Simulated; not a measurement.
# What PBEsol and HSE06 cost for Cd16ZnSi15P32

The system is a supercell of composition Cd16ZnSi15P32. A run at the HSE06 level (64 atoms, 1×1×1 shifted k mesh) took 35 s, on one NVIDIA GB300 GPU and 8 threads of an Arm Neoverse V2. Every run below took under a minute.

Cell: 64 atoms, edges of 11.289, 11.289 and 10.501 Å, angles of 90°, 20.91 Å³ per atom. Single point with forces, populations and analysis of states, computed with an electronic-structure code. Settings: plane waves to 420 eV with PAW; a 1×1×1 shifted k mesh; no spin polarisation; symmetry off. HSE06 took 35 s on one NVIDIA GB300 GPU and 8 threads of an Arm Neoverse V2. Result: largest force 0.322 eV/Å.

At one k point in this cell, the results of HSE06 may be off.

Starting cell: 64 atoms, edges of 11.289, 11.289 and 10.501 Å, angles of 90°, 20.91 Å³ per atom. Its atoms' positions may differ from those above. Relaxation of the atoms, run with an electronic-structure code. Further output: populations. Settings: plane waves to 420 eV with PAW; a 1×1×1 shifted k mesh; no spin polarisation; symmetry off. PBEsol took 7.1 s on one NVIDIA GB300 GPU and 8 threads of an Arm Neoverse V2. Result: gap 0.15 eV.

The HSE06 run was launched with `dft run in.yaml --threads 8 --pin off --max-ram 118750MiB --runs-dir r --events-out ev --progress --plain --backend cuda --devices 0,`.

Each time is the wall time of a single run on a shared host, where other jobs can slow it. Other jobs may have used the GPU too. The times of the program are those of a development build of December 2026. Gaps lie between the cell's highest filled and lowest empty level on the k mesh. Results belong to these settings; their convergence is not shown here.
